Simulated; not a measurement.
# What r²SCAN and CCSD(T) cost for C5H3F2NS

C5H3F2NS (SMILES N#CC(=C=S)CC(F)F) has 12 atoms, and is taken here as neutral and with spin multiplicity 1. A run at the CCSD(T)/def2-SVP level (145 basis functions) needed 44 s, on 4 threads of an Arm Neoverse V1.

Neighbour distances include: C–S 1.55 Å, C–F 1.36 Å, C–N 1.17 Å, C–C 1.34 to 1.52 Å. Single points, run with an electronic-structure code. Each run used 4 threads of an Arm Neoverse V1.
- MP2 (def2-TZVPP, 332 functions; 13 frozen orbitals): 13 s; energy −843.70734 hartree, correlation energy −1.63393 hartree
- CCSD(T) (def2-SVP, 145 functions; 13 frozen orbitals): 44 s; energy −842.79187 hartree, correlation energy −1.38509 hartree

No cost ratio is given, since the runs differ in settings.

Another geometry was used too. Neighbour distances include: C–S 1.55 Å, C–F 1.35 Å, C–N 1.15 Å, C–C 1.32 to 1.53 Å. Single point, run with an electronic-structure code. Settings: def2-SVP (145 functions); no search from other starts. r²SCAN-D4 took 2.1 s on 4 threads of an Arm Neoverse V1. Result: energy −844.18828 hartree.

The CCSD(T)/def2-SVP run was launched with `dft run input.yaml --threads 4 --pin off --max-ram 7830MiB --events-out events.jsonl --progress --plain --runs-dir runs`.

Each time is the wall time of a single run on a shared host, where other jobs can slow it. The program was a development build of December 2026, and later builds may differ in speed. Unless noted, its times include a search for a lower state from other starts. The results hold for the settings shown, and need not be converged.
